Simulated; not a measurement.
# What PBE and HSE06 cost for Si53Te

The system is a supercell of composition Si53Te with a charge of +2 per cell. A run at the HSE06 level (54 atoms, 1×1×1 shifted k mesh) finished in 20 s, on one NVIDIA H100 GPU and 4 threads of an AMD EPYC 7R13 (Zen 3), building on an earlier run. Every run below took under a minute.

Cell: 54 atoms, edges of 11.603 Å, angles of 60°, 20.46 Å³ per atom. Single points with forces, run with an electronic-structure code. Settings: no spin polarisation. Hardware for each run: one NVIDIA H100 GPU and 4 threads of an AMD EPYC 7R13 (Zen 3).

| Method | Basis | k mesh | Gap (eV) | Largest force (eV/Å) | Wall time | Notes |
| --- | --- | --- | --- | --- | --- | --- |
| PBE | PAW (an earlier set), 420 eV | 2×2×2 shifted | 0.69 | 0.017 | 18 s | started from an earlier run; also populations and analysis of states |
| r²SCAN | PAW (an earlier set), 500 eV | 2×2×2 shifted | 0.89 | 0.074 | 8.5 s |  |
| HSE06 | PAW (an earlier set), 420 eV | 1×1×1 shifted | – | 0.133 | 20 s | started from an earlier run; also populations and analysis of states |

No ratio to PBE is drawn for r²SCAN or HSE06, since the runs differ in settings. At one k point in this cell, the results of HSE06 may be off.

Times are wall-clock times, each measured once on a shared host, where other jobs can slow it. Other jobs may have used the GPU too. The times of the program are those of a development build of December 2026. Gaps lie between the cell's highest filled and lowest empty level on the k mesh. Results belong to these settings; their convergence is not shown here.
